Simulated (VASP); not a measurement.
Zr3O: results and run times by method

The system is a crystal of composition Zr3O. A relaxation of cell and atoms at the r²SCAN level (4 atoms, 12×12×12 k mesh) finished in 23 min in VASP, with 1 MPI rank on an Intel Xeon Platinum 8259CL (Cascade Lake).

Starting cell: 4 atoms, space group Pm-3m, edges of 4.144 Å, angles of 90°, 17.79 Å³ per atom. Relaxations of cell and atoms, computed with VASP 6.6.1. Settings: plane waves to 600 eV with PAW (O, Zr_sv); no spin polarisation.

Method  k mesh    Relaxed volume (Å³/atom)  Gap (eV)  Wall time  Hardware
PBE     4×4×4     18.55                     none      2.1 min    1 MPI rank, AMD EPYC 7R13 (Zen 3)
r²SCAN  12×12×12  18.26                     none      23 min     1 MPI rank, Intel Xeon Platinum 8259CL (Cascade Lake)

No ratio is drawn from the two times, since the runs differ in hardware and settings. The time of r²SCAN includes a first step with PBE, which took 1.8 min.

Each step of the r²SCAN run was launched with:
    mpirun -np 1 vasp_std > vasp.out

Each time is the wall time of a single run on a shared host, where other jobs can slow it. Results belong to these settings; their convergence is not shown here.
